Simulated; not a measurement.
AlBOCl at 4 levels of theory: results, times and hardware

AlBOCl (SMILES [Al][O][B]Cl) has 4 atoms, and is taken here as neutral and with spin multiplicity 2. A run at the MP2/def2-TZVPP level (146 basis functions) needed 20 s, on 1 thread of an Intel Xeon at 2.5 GHz (Skylake/Cascade Lake). Every run below took under a minute.

Neighbour distances: B–Cl 1.78 Å, Al–O 1.75 Å, B–O 1.32 Å. Single points, computed with an electronic-structure code. Settings: unrestricted. Each run used 1 thread of an Intel Xeon at 2.5 GHz (Skylake/Cascade Lake).

Method   Basis                       Energy (hartree)  Correlation energy (hartree)  Dipole (D)  Wall time  Notes
PBE0     def2-TZVPD (166 functions)  −802.44788        –                             2.62        21 s       also forces
MP2      def2-TZVPP (146 functions)  −801.65345        −0.53908                      –           20 s       12 frozen orbitals
CCSD(T)  def2-SVP (64 functions)     −801.20532        −0.45358                      –           12 s       12 frozen orbitals

No ratio to PBE0/def2-TZVPD is drawn for MP2/def2-TZVPP or CCSD(T)/def2-SVP, since the runs differ in settings.

Another geometry was used too. Neighbour distances: B–Cl 1.73 Å, Al–O 1.68 Å, B–O 1.33 Å. Single point, run with an electronic-structure code. Settings: def2-SVP (64 functions); unrestricted; no search from other starts. r²SCAN-D4 took 6.9 s on 1 thread of an Intel Xeon at 2.5 GHz (Skylake/Cascade Lake). Result: energy −802.35602 hartree.

The MP2/def2-TZVPP run was launched with:
    dft run input.yaml --threads 1 --pin off --max-ram 2610MiB --events-out events.jsonl --progress --plain --runs-dir runs

Times are wall-clock times, each measured once on a host shared with other jobs, which makes it rough. The program was a development build of December 2026, and later builds may differ in speed. Unless noted, its times include a search for a lower state from other starts. The results hold for the settings shown, and need not be converged.
